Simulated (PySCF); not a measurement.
# What KT2 and PBE0 cost for C3H6BF3N2S

C3H6BF3N2S (SMILES FC(F)(F)SB1NCCN1) has 16 atoms, and is taken here as neutral and with spin multiplicity 1. An NMR calculation at the PBE0/pcSseg-1 level (207 basis functions) finished in 78 s in PySCF, on 1 thread of an Intel Xeon at 2.5 GHz.

Neighbour distances include: C–S 1.81 Å, B–S 1.84 Å, C–F 1.33 to 1.34 Å, C–N 1.45 Å. NMR calculations, run with PySCF 2.14.0 (with in-house routines). Settings: pcSseg-1 (207 functions); density fitting. Each one ran with 1 thread of an Intel Xeon at 2.5 GHz.
- KT2: 1.8 min; mean C shielding 104.4 ppm, mean H shielding 28.01 ppm, HOMO–LUMO gap 4.60 eV
- PBE0 (continuum solvent, acetonitrile): 78 s; mean C shielding 106.6 ppm, mean H shielding 27.92 ppm, HOMO–LUMO gap 6.70 eV

No ratio is drawn from the two times, since the runs differ in settings.

Each time is the wall time of a single run on a shared host, where other jobs can slow it. The results hold for the settings shown, and need not be converged.
